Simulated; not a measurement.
# How long does HSE06 take for LiGa31As32?

The system is a supercell of composition LiGa31As32 with a charge of +1 per cell. A run at the HSE06 level (64 atoms, 1×1×1 shifted k mesh) finished in 1.7 min, on one NVIDIA GB200 GPU and 8 threads of an Arm Neoverse V2. Every run below took under five minutes.

Cell: 64 atoms, edges of 11.320 Å, angles of 90°, 22.67 Å³ per atom. Single point with forces, populations and analysis of states, computed with an electronic-structure code. Settings: plane waves to 420 eV with PAW; a 1×1×1 shifted k mesh; spin-polarised; symmetry off. HSE06 took 1.7 min on one NVIDIA GB200 GPU and 8 threads of an Arm Neoverse V2. Result: largest force 0.156 eV/Å.

At one k point in this cell, the results of HSE06 may be off.

Starting cell: 64 atoms, edges of 11.320 Å, angles of 90°, 22.67 Å³ per atom. Its atoms' positions may differ from those above. Relaxation of the atoms, run with an electronic-structure code. Further output: populations. Settings: plane waves to 420 eV with PAW; a 1×1×1 shifted k mesh; spin-polarised; symmetry off. PBEsol took 6.2 s on one NVIDIA GB200 GPU and 8 threads of an Arm Neoverse V2. Result: gap 0.01 eV, net moment 0.93 μB.

The HSE06 run was launched with `dft run in.yaml --threads 8 --pin off --max-ram 118750MiB --runs-dir r --events-out ev --progress --plain --backend cuda --devices 0, --max-vram 170GiB`.

Times are wall-clock times, each measured once on a shared host, where other jobs can slow it. Other jobs may have used the GPU too. The times of the program are those of a development build of December 2026. With spin, its times can include a search for a lower state. Gaps lie between the cell's highest filled and lowest empty level on the k mesh. Results belong to these settings; their convergence is not shown here.
